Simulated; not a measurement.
# AlSiH4Se at 2 levels of theory: results, times and hardware

AlSiH4Se (SMILES [SiH2+][AlH][SeH]) has 7 atoms, and is taken here with a charge of +1 and with spin multiplicity 1. A geometry optimisation at the PBE0-D4/def2-TZVP level (146 basis functions) finished in 96 s, on 2 threads of an Intel Xeon Platinum 8259CL (Cascade Lake). Every run below took under five minutes.

Neighbour distances at the start include: Al–Se 2.26 Å, Al–Si 2.53 Å, Se–H 1.46 Å, Si–H 1.48 to 1.49 Å. Geometry optimisations, run with an electronic-structure code.
- BLYP-D4 (def2-SVP, 88 functions): 2.5 min on 1 thread of an Intel Xeon at 2.5 GHz (Skylake/Cascade Lake); energy −2935.19213 hartree
- PBE0-D4 (def2-TZVP, 146 functions): 96 s on 2 threads of an Intel Xeon Platinum 8259CL (Cascade Lake); energy −2935.11775 hartree

No ratio is drawn from the two times, since the runs differ in hardware and settings.

The PBE0-D4/def2-TZVP run was launched with `dft run in.yaml --threads 2 --pin off --events-out ev --progress --plain --max-ram 4352MiB`.

Each time is the wall time of a single run on a host shared with other jobs, which makes it rough. The times of the program are those of a development build of December 2026. Unless noted, its times include a search for a lower state from other starts. Results belong to these settings; their convergence is not shown here.
